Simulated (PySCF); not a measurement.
# The cost of calculations on C12H12F3NO2

C12H12F3NO2 (SMILES COc1ccc(CN2C(=O)CC2C(F)(F)F)cc1) has 30 atoms, and is taken here as neutral and with spin multiplicity 1. An NMR calculation at the B3LYP/pcSseg-1 level (366 basis functions) needed 3.1 min in PySCF, on 1 thread of an Intel Xeon Platinum 8375C (Ice Lake).

Neighbour distances include: C–F 1.34 Å, C–O 1.20 to 1.41 Å, C–N 1.36 to 1.45 Å, C–C 1.38 to 1.54 Å. NMR calculations, run with PySCF 2.14.0 (with in-house routines). Settings: pcSseg-1 (366 functions); density fitting. Each run used 1 thread of an Intel Xeon Platinum 8375C (Ice Lake).

| Method | Mean C shielding (ppm) | Mean H shielding (ppm) | HOMO–LUMO gap (eV) | Wall time |
| --- | --- | --- | --- | --- |
| PBE | 74.1 | 26.75 | 4.18 | 5.1 min |
| B3LYP | 71.6 | 26.95 | 5.72 | 3.1 min |
| PBE0 | 77.7 | 26.78 | 6.12 | 3.2 min |

No ratio to PBE is drawn for B3LYP or PBE0, because of possibly different loads on the hosts.

Each time is the wall time of a single run on a host shared with other jobs, which makes it rough. Results belong to these settings; their convergence is not shown here.
